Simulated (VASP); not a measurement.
# How long does r²SCAN take for RbTlS?

The system is a crystal of composition RbTlS. A run at the r²SCAN level (3 atoms, 6×6×4 k mesh) finished in 2.0 min in VASP, with 1 MPI rank on an Intel Xeon.

Cell: 3 atoms, space group P3m1, edges of 4.451, 4.451 and 6.359 Å, angles of 90°, 90° and 120°, 36.37 Å³ per atom. Single points with forces and stress, computed with VASP 6.6.1. Settings: a 6×6×4 k mesh; no spin polarisation.

| Method | Basis | Gap (eV) | Pressure (GPa) | Largest force (eV/Å) | Wall time | Hardware |
| --- | --- | --- | --- | --- | --- | --- |
| PBE | PAW (Rb_sv, S, Tl_d), 500 eV | 1.53 | 0.0 | 0.007 | 58 s | 1 MPI rank, Intel Xeon Platinum 8481C (Sapphire Rapids) |
| r²SCAN | PAW (Rb_sv, S, Tl_d), 550 eV | 1.82 | −0.7 | 0.045 | 2.0 min | 1 MPI rank, Intel Xeon |

No cost ratio is given, since the runs differ in hardware and settings. The time of r²SCAN includes a first step with PBE, which took 32 s.

Each step of the r²SCAN run was launched with `mpirun -np 1 vasp_std > vasp.out`.

Times are wall-clock times, each measured once on a host shared with other jobs, which makes it rough. Gaps are read on the k mesh, which can miss the band edges. Results belong to these settings; their convergence is not shown here.
